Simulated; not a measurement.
How long does HSE06 take for Hf3GeO8?

The system is a crystal of composition Hf3GeO8. A run at the HSE06 level (12 atoms, 4×4×4 k mesh) finished in 54 s, on 8 threads of an AMD EPYC 7R43 (Zen 3).

Cell: 12 atoms, space group P-43m, edges of 5.026, 5.026 and 5.025 Å, angles of 90°, 10.58 Å³ per atom. Single points with forces and stress, computed with an electronic-structure code. Settings: no spin polarisation.

Method  Basis                         k mesh  Gap (eV)  Pressure (GPa)  Largest force (eV/Å)  Wall time  Hardware
PBEsol  PAW (an earlier set), 420 eV  4×4×4   4.33      0.0             0.002                 9.7 s      3 threads, Intel Xeon at 2.3 GHz
r²SCAN  PAW (an earlier set), 500 eV  6×6×6   4.94      1.2             0.392                 8.5 s      8 threads, Intel Xeon 6975P-C (Granite Rapids)
HSE06   PAW (an earlier set), 420 eV  4×4×4   6.15      0.8             0.460                 54 s       8 threads, AMD EPYC 7R43 (Zen 3)

No ratio to PBEsol is drawn for r²SCAN or HSE06, since the runs differ in hardware and settings. From PBEsol to HSE06 the gap goes from 4.33 to 6.15 eV.

Starting cell: 12 atoms, space group P-42m, edges of 5.032, 5.032 and 5.172 Å, angles of 90°, 10.91 Å³ per atom. Relaxations of cell and atoms, run with an electronic-structure code. Settings: a 4×4×4 k mesh; no spin polarisation.

Method  Basis                         Relaxed volume (Å³/atom)  Gap (eV)  Wall time  Hardware
PBE     PAW (an earlier set), 420 eV  10.94                     4.30      15 s       8 threads, Intel Xeon Platinum 8488C (Sapphire Rapids)
r²SCAN  PAW (an earlier set), 500 eV  10.64                     4.89      24 s       8 threads, Intel Xeon Gold 6455B (Sapphire Rapids)

No ratio is drawn from the two times, since the runs differ in hardware and settings.

The HSE06 run was launched with:
    dft run input.yaml --threads 8 --pin off --max-ram 22528MiB --backend cpu --events-out ev --progress --plain --runs-dir out

Each time is the wall time of a single run on a host shared with other jobs, which makes it rough. The times of the program are those of a development build of December 2026. Gaps are read on the k mesh, which can miss the band edges. The results hold for the settings shown, and need not be converged.
